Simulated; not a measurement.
# BSi2NH7Cl at 2 levels of theory: results, times and hardware

BSi2NH7Cl has 12 atoms, and is taken here with a charge of +1 and with spin multiplicity 2. A run at the B97/x2c-TZVPPall level (286 basis functions) finished in 66 s, on 4 threads of an Arm Neoverse V2.

Neighbour distances include: Si–Cl 2.06 Å, Si–N 1.73 to 1.76 Å, B–N 1.41 Å, Si–H 1.48 Å. Single points, run with an electronic-structure code. Settings: unrestricted. Each run used 4 threads of an Arm Neoverse V2.

| Method | Basis | Energy (hartree) | Wall time |
| --- | --- | --- | --- |
| LDA | 6-31G* (96 functions) | −1118.07339 | 4.4 s |
| B97 | x2c-TZVPPall (286 functions) | −1125.30206 | 66 s |

No cost ratio is given, since the runs differ in settings.

The B97/x2c-TZVPPall run was launched with `dft run in.yaml --threads 4 --pin off --events-out ev --progress --plain --max-ram 10444MiB`.

Each time is the wall time of a single run on a host shared with other jobs, which makes it rough. The program was a development build of December 2026, and later builds may differ in speed. Unless noted, its times include a search for a lower state from other starts. The results hold for the settings shown, and need not be converged.
